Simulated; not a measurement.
# Timings for C2H8BClSi: r²SCAN, CCSD(T) and more

C2H8BClSi (SMILES CBC[SiH2]Cl) has 13 atoms, and is taken here as neutral and with spin multiplicity 1. A run at the CCSD(T)/def2-SVP level (118 basis functions) took 13 s, on 2 threads of an Arm Neoverse V1.

Neighbour distances include: Si–Cl 2.09 Å, Si–C 1.89 Å, B–C 1.56 to 1.57 Å, Si–H 1.48 Å. Single points, computed with an electronic-structure code. Each run used 2 threads of an Arm Neoverse V1.

| Method | Basis | Energy (hartree) | Correlation energy (hartree) | HOMO–LUMO gap (eV) | Dipole (D) | Wall time | Notes |
| --- | --- | --- | --- | --- | --- | --- | --- |
| PBE0 | def2-SVPD (175 functions) | −854.91479 | – | 7.60 | 1.86 | 6.9 s | also forces |
| MP2 | def2-TZVPP (289 functions) | −854.40425 | −0.76543 | – | – | 8.7 s | 13 frozen orbitals |
| CCSD(T) | def2-SVP (118 functions) | −853.95214 | −0.68869 | – | – | 13 s | 13 frozen orbitals |

No ratio to PBE0/def2-SVPD is drawn for MP2/def2-TZVPP or CCSD(T)/def2-SVP, since the runs differ in settings.

Another geometry was used too. Neighbour distances include: Si–Cl 2.02 Å, Si–C 1.91 Å, B–C 1.56 to 1.57 Å, Si–H 1.46 Å. Single point, computed with an electronic-structure code. Settings: def2-SVP (118 functions); no search from other starts. r²SCAN-D4 took 2.5 s on 2 threads of an Arm Neoverse V1. Result: energy −855.18332 hartree.

The CCSD(T)/def2-SVP run was launched with `dft run input.yaml --threads 2 --pin off --max-ram 4350MiB --events-out events.jsonl --progress --plain --runs-dir runs`.

Each time is the wall time of a single run on a shared host, where other jobs can slow it. The times of the program are those of a development build of December 2026. Unless noted, its times include a search for a lower state from other starts. Results belong to these settings; their convergence is not shown here.
